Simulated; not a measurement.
# The cost of calculations on C24H18S2

C24H18S2 (SMILES Sc1ccc(-c2ccc(-c3ccc(-c4ccc(S)cc4)cc3)cc2)cc1) has 44 atoms, and is taken here as neutral and with spin multiplicity 3, which need not be its ground state. A run at the PBE0-D4/def2-TZVP level (926 basis functions) finished in 41 s, on one NVIDIA H100 GPU and 2 threads of an AMD EPYC 7R13 (Zen 3). Every run below took under a minute.

Neighbour distances: C–S 1.77 Å, C–C 1.40 to 1.48 Å, S–H 1.36 Å, C–H 1.10 Å. Single points, computed with an electronic-structure code. Settings: def2-TZVP (926 functions); unrestricted; no search from other starts; density fitting. Each one ran with one NVIDIA H100 GPU and 2 threads of an AMD EPYC 7R13 (Zen 3).
- PBE-D4 (started from an earlier run): 18 s; energy −1720.58382 hartree
- PBE0-D4: 41 s; energy −1720.70080 hartree

No cost ratio is given, since the runs differ in settings.

The PBE0-D4 run was launched with `dft run in.yaml --threads 2 --pin off --events-out ev --progress --plain --max-ram 32768MiB --backend cuda --devices 0, --max-vram 18GiB`.

Times are wall-clock times, each measured once on a shared host, where other jobs can slow it. Other jobs may have used the GPU too. The program was a development build of December 2026, and later builds may differ in speed. Results belong to these settings; their convergence is not shown here.
